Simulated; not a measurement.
# In2H2Cl2F2: results and run times by method

In2H2Cl2F2 has 8 atoms, and is taken here as neutral and with spin multiplicity 1. A run at the r²SCAN-D4/def2-SVP level (126 basis functions) finished in 3.9 s, on 2 threads of an Arm Neoverse V1.

Neighbour distances: In–Cl 2.34 to 2.87 Å, In–F 2.14 Å, In–H 1.67 Å, F–H 1.00 Å. No bond of normal length joins In2HCl2F and HF, which come within 1.87 Å. Single points, run with an electronic-structure code. Each one ran with 2 threads of an Arm Neoverse V1.

| Method | Basis | Energy (hartree) | HOMO–LUMO gap (eV) | Wall time | Notes |
| --- | --- | --- | --- | --- | --- |
| r²SCAN-D4 | def2-SVP (126 functions) | −1501.32000 | 5.36 | 3.9 s | no search from other starts; core potential |
| HF | STO-3G (84 functions) | −12472.35051 | – | 1.8 s |  |

No ratio is drawn from the two times, since the runs differ in settings.

The r²SCAN-D4/def2-SVP run was launched with `dft run input.yaml --threads 2 --pin off --max-ram 6090MiB --events-out events.jsonl --progress --plain --runs-dir runs`.

Each time is the wall time of a single run on a shared host, where other jobs can slow it. The times of the program are those of a development build of December 2026. Unless noted, its times include a search for a lower state from other starts. Results belong to these settings; their convergence is not shown here.
